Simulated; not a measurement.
# SnSi15C16: results and run times by method

The system is a supercell of composition SnSi15C16 with a charge of −1 per cell. A run at the HSE06 level (32 atoms, 1×1×1 shifted k mesh) took 44 s, on one NVIDIA H100 GPU and 2 threads of an AMD EPYC 7R13 (Zen 3), building on an earlier run.

Cell: 32 atoms, edges of 7.586 Å, angles of 109.5°, 10.50 Å³ per atom. Single points with forces, computed with an electronic-structure code. Settings: a 1×1×1 shifted k mesh; spin-polarised; total moment held. Each run used one NVIDIA H100 GPU and 2 threads of an AMD EPYC 7R13 (Zen 3).
- PBE (plane waves to 550 eV with PAW (an earlier set)): 12 s; gap 0.61 eV, largest force 0.015 eV/Å, net moment 1.00 μB
- r²SCAN (plane waves to 500 eV with PAW (an earlier set)): 17 s; gap 0.97 eV, largest force 0.212 eV/Å, net moment 1.00 μB
- HSE06 (plane waves to 420 eV with PAW (an earlier set); started from an earlier run; also populations, field gradients and analysis of states): 44 s; largest force 0.166 eV/Å

No ratio to PBE is drawn for r²SCAN or HSE06, since the runs differ in settings. At one k point in this cell, the results of HSE06 may be off.

Each time is the wall time of a single run on a host shared with other jobs, which makes it rough. Other jobs may have used the GPU too. The times of the program are those of a development build of December 2026. With spin, its times can include a search for a lower state. Gaps lie between the cell's highest filled and lowest empty level on the k mesh. The 1×1×1 mesh is coarse, and a denser one would cost more. Results belong to these settings; their convergence is not shown here.
